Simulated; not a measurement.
# What r²SCAN0 and r²SCAN50 cost for C2H8GaN

C2H8GaN (SMILES C[CH](N)[GaH2]) has 12 atoms, and is taken here as neutral and with spin multiplicity 3, which need not be its ground state. A run at the r²SCAN50/6-31G level (70 basis functions) finished in 7.5 s, on 2 threads of an AMD EPYC 7R13 (Zen 3). Every run below took under a minute.

Neighbour distances include: Ga–C 1.88 Å, C–N 1.66 Å, C–C 1.54 Å, Ga–H 1.53 to 1.61 Å. The geometry need not be a minimum. Single point with forces, computed with an electronic-structure code. Settings: 6-31G (70 functions); unrestricted. r²SCAN50 took 7.5 s on 2 threads of an AMD EPYC 7R13 (Zen 3). Result: energy −2059.82416 hartree, dipole 5.05 D.

Another geometry was used too. Neighbour distances include: Ga–C 1.98 Å, C–N 1.52 Å, C–C 1.52 Å, Ga–H 1.51 to 1.53 Å. The geometry need not be a minimum. Single point with forces, computed with an electronic-structure code. Settings: 6-31G (70 functions); restricted open-shell. r²SCAN0 took 17 s on 2 threads of an AMD EPYC 7R13 (Zen 3). Result: energy −2059.94478 hartree, dipole 5.46 D.

The r²SCAN50 run was launched with `dft run in.yaml --threads 2 --pin off --events-out ev --progress --plain --max-ram 32768MiB --backend cpu`.

Each time is the wall time of a single run on a shared host, where other jobs can slow it. The times of the program are those of a development build of December 2026. Unless noted, its times include a search for a lower state from other starts. Results belong to these settings; their convergence is not shown here.
